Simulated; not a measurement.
Timings for SiC2N4: PBE and r²SCAN

The system is a crystal of composition SiC2N4. A relaxation of the atoms at the r²SCAN level (14 atoms, 5×5×5 k mesh) took 34 s, on 4 threads of an Arm Neoverse N1.

Starting cell: 14 atoms, space group Pn-3m, edges of 6.189 Å, angles of 90°, 16.93 Å³ per atom. Relaxations of the atoms, run with an electronic-structure code. Further output: populations and field gradients. Settings: a 5×5×5 k mesh; no spin polarisation.

Method  Basis        Gap (eV)  Wall time  Hardware
PBE     PAW, 420 eV  4.19      18 s       1 thread, Arm Neoverse V2
r²SCAN  PAW, 500 eV  4.64      34 s       4 threads, Arm Neoverse N1

No ratio is drawn from the two times, since the runs differ in hardware and settings.

The r²SCAN run was launched with:
    dft run input.yaml --threads 4 --pin off --max-ram 8192MiB --backend cpu --events-out ev --progress --plain --runs-dir out

Times are wall-clock times, each measured once on a shared host, where other jobs can slow it. The times of the program are those of a development build of December 2026. Gaps are read on the k mesh, which can miss the band edges. Results belong to these settings; their convergence is not shown here.
